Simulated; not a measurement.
# The cost of calculations on Mg5Se5

Mg5Se5 has 10 atoms, and is taken here as neutral and with spin multiplicity 1. A run at the PBE0-D4/def2-TZVP level (400 basis functions) finished in 35 s, on 4 threads of an Arm Neoverse V2.

Neighbour distances: Mg–Se 2.47 to 2.75 Å, Mg–Mg 2.99 to 3.18 Å. Single points, run with an electronic-structure code. Settings: def2-TZVP (400 functions); no search from other starts. Each run used 4 threads of an Arm Neoverse V2.

| Method | Energy (hartree) | HOMO–LUMO gap (eV) | Wall time | Notes |
| --- | --- | --- | --- | --- |
| PBE-D4 | −13006.35284 | 1.00 | 14 s | started from an earlier run |
| B97M-V | −13006.32064 | 1.16 | 64 s | started from an earlier run |
| PBE0-D4 | −13006.83951 | 2.43 | 35 s |  |

No ratio to PBE-D4 is drawn for B97M-V or PBE0-D4, because of different settings or a start from an earlier run.

The PBE0-D4 run was launched with `dft run in.yaml --threads 4 --pin off --events-out ev --progress --plain --max-ram 6963MiB`.

Each time is the wall time of a single run on a host shared with other jobs, which makes it rough. The times of the program are those of a development build of December 2026. The results hold for the settings shown, and need not be converged.
